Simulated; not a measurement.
# C3H7ClGeO: results and run times by method

C3H7ClGeO has 13 atoms, and is taken here as neutral and with spin multiplicity 1. A run at the CCSD(T)/def2-SVP level (141 basis functions) took 42 s, on 2 threads of an Intel Xeon at 2.7 GHz. Every run below took under a minute.

Neighbour distances include: Ge–O 1.82 Å, Ge–C 1.96 to 2.39 Å, C–Cl 1.79 Å, C–O 1.43 Å. Single points, computed with an electronic-structure code. Each one ran with 2 threads of an Intel Xeon at 2.7 GHz.

| Method | Basis | Energy (hartree) | Correlation energy (hartree) | Wall time | Notes |
| --- | --- | --- | --- | --- | --- |
| MP2 | def2-TZVPP (312 functions) | −2728.67568 | −1.19169 | 15 s | 18 frozen orbitals |
| CCSD(T) | def2-SVP (141 functions) | −2727.87489 | −1.04194 | 42 s | 18 frozen orbitals |

No cost ratio is given, since the runs differ in settings.

Another geometry was used too. Neighbour distances include: Ge–O 1.82 Å, Ge–C 2.00 to 2.42 Å, C–Cl 1.77 Å, C–O 1.43 Å. Single point, computed with an electronic-structure code. Settings: def2-SVP (141 functions); no search from other starts. r²SCAN-D4 took 3.0 s on 2 threads of an Intel Xeon at 2.7 GHz. Result: energy −2730.24552 hartree, HOMO–LUMO gap 5.14 eV.

The CCSD(T)/def2-SVP run was launched with `dft run input.yaml --threads 2 --pin off --max-ram 5220MiB --events-out events.jsonl --progress --plain --runs-dir runs`.

Each time is the wall time of a single run on a shared host, where other jobs can slow it. The times of the program are those of a development build of December 2026. Unless noted, its times include a search for a lower state from other starts. The results hold for the settings shown, and need not be converged.
